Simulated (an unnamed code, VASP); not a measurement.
# What r²SCAN cost for NaGeBr3

The system is a crystal of composition NaGeBr3. A relaxation of cell and atoms at the r²SCAN+rVV10 level (5 atoms, 6×6×6 k mesh) finished in 4.9 min in the unnamed code, on 2 threads of an Intel Xeon at 2.5 GHz (Skylake/Cascade Lake).

Starting cell: 5 atoms, space group R3m, edges of 9.671 Å, angles of 24.9°, 28.15 Å³ per atom. Relaxation of cell and atoms, run with the unnamed code. Settings: plane waves to 500 eV with PAW; a 6×6×6 k mesh; no spin polarisation. r²SCAN+rVV10 took 4.9 min on 2 threads of an Intel Xeon at 2.5 GHz (Skylake/Cascade Lake). Result: relaxed volume 28.00 Å³/atom, gap 1.29 eV.

The cell is the same as at the start above. Single point with forces and stress, computed with VASP 6.6.1. Settings: plane waves to 500 eV with PAW (Br, Ge_d, Na_pv); a 6×6×6 k mesh; no spin polarisation. PBEsol result: gap 0.97 eV, pressure 0.0 GPa, largest force 0.009 eV/Å.

The r²SCAN+rVV10 run was launched with `dft run input.yaml --threads 2 --pin off --max-ram 2211MiB --backend cpu --events-out ev --progress --plain --runs-dir out`.

Each time is the wall time of a single run on a shared host, where other jobs can slow it. The times of the unnamed code are those of a development build of December 2026. Gaps are read on the k mesh, which can miss the band edges. Results belong to these settings; their convergence is not shown here.
